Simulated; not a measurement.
Si3As4 at 2 levels of theory: results, times and hardware

The system is a crystal of composition Si3As4. A relaxation of cell and atoms at the r²SCAN+rVV10 level (7 atoms, 6×6×6 k mesh) finished in 40 s, on 4 threads of an Arm Neoverse V1. Every run below took under a minute.

Starting cell: 7 atoms, space group I4/mmm, edges of 6.204 Å, angles of 131.7°, 131.7° and 70.7°, 18.63 Å³ per atom. Relaxation of cell and atoms, run with an electronic-structure code. Further output: fields on a grid. Settings: plane waves to 500 eV with PAW; a 6×6×6 k mesh; no spin polarisation. r²SCAN+rVV10 took 40 s on 4 threads of an Arm Neoverse V1. Result: relaxed volume 18.83 Å³/atom, no gap.

Starting cell: 7 atoms, space group I4/mmm, edges of 6.514 Å, angles of 131.6°, 131.6° and 70.8°, 21.62 Å³ per atom. Relaxation of cell and atoms, run with an electronic-structure code. Settings: plane waves to 420 eV with PAW; a 6×6×6 k mesh; no spin polarisation. PBEsol took 13 s on 4 threads of an Arm Neoverse V1. Result: relaxed volume 18.63 Å³/atom, no gap.

The r²SCAN+rVV10 run was launched with:
    dft run input.yaml --threads 4 --pin off --max-ram 4608MiB --backend cpu --events-out ev --progress --plain --runs-dir out

Each time is the wall time of a single run on a shared host, where other jobs can slow it. The times of the program are those of a development build of December 2026. Results belong to these settings; their convergence is not shown here.
